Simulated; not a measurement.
# In3H11O10 at 3 levels of theory: results, times and hardware

In3H11O10 has 24 atoms, and is taken here as neutral and with spin multiplicity 3, which need not be its ground state. A run at the PBE0-D4/def2-TZVP level (526 basis functions) needed 15 s, on one NVIDIA H100 GPU and 2 threads of an AMD EPYC 7R13 (Zen 3).

Neighbour distances: In–In 3.17 to 3.26 Å, In–O 2.00 to 2.34 Å, O–H 0.97 to 1.01 Å. Single points, computed with an electronic-structure code. Settings: unrestricted; no search from other starts. Each run used one NVIDIA H100 GPU and 2 threads of an AMD EPYC 7R13 (Zen 3).

| Method | Basis | Energy (hartree) | Wall time | Notes |
| --- | --- | --- | --- | --- |
| PBE-D4 | def2-TZVP (526 functions) | −1329.01029 | 9.0 s | density fitting; core potential; started from an earlier run |
| wPBEh | STO-3G (142 functions) | −17801.41563 | 9.0 s |  |
| PBE0-D4 | def2-TZVP (526 functions) | −1328.93942 | 15 s | density fitting; core potential |

No ratio to PBE-D4/def2-TZVP is drawn for PBE0-D4/def2-TZVP, since the runs differ in settings.

The PBE0-D4/def2-TZVP run was launched with `dft run in.yaml --threads 2 --pin off --events-out ev --progress --plain --max-ram 32768MiB --backend cuda --devices 0, --max-vram 18GiB`.

Each time is the wall time of a single run on a host shared with other jobs, which makes it rough. Other jobs may have used the GPU too. The times of the program are those of a development build of December 2026. Results belong to these settings; their convergence is not shown here.
